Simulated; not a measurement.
# What PBE and HSE06 cost for LaAlAs2

The system is a crystal of composition LaAlAs2. A run at the HSE06 level (4 atoms, 4×4×2 k mesh) needed 26 s, on 4 threads of an Intel Xeon Platinum 8375C (Ice Lake).

Cell: 4 atoms, space group P4/mmm, edges of 4.169, 4.169 and 5.903 Å, angles of 90°, 25.65 Å³ per atom. Single points with forces and stress, run with an electronic-structure code. Settings: plane waves to 420 eV with PAW; no spin polarisation. Each one ran with 4 threads of an Intel Xeon Platinum 8375C (Ice Lake).

| Method | k mesh | Gap (eV) | Pressure (GPa) | Wall time |
| --- | --- | --- | --- | --- |
| PBE | 4×4×4 | none | 0.5 | 1.2 s |
| HSE06 | 4×4×2 | none | 0.1 | 26 s |

No ratio is drawn from the two times, since the runs differ in settings.

The HSE06 run was launched with `dft run input.yaml --threads 4 --pin off --max-ram 3686MiB --backend cpu --events-out ev --progress --plain --runs-dir out`.

Times are wall-clock times, each measured once on a host shared with other jobs, which makes it rough. The program was a development build of December 2026, and later builds may differ in speed. The 4×4×2 mesh is coarse, and a denser one would cost more. Results belong to these settings; their convergence is not shown here.
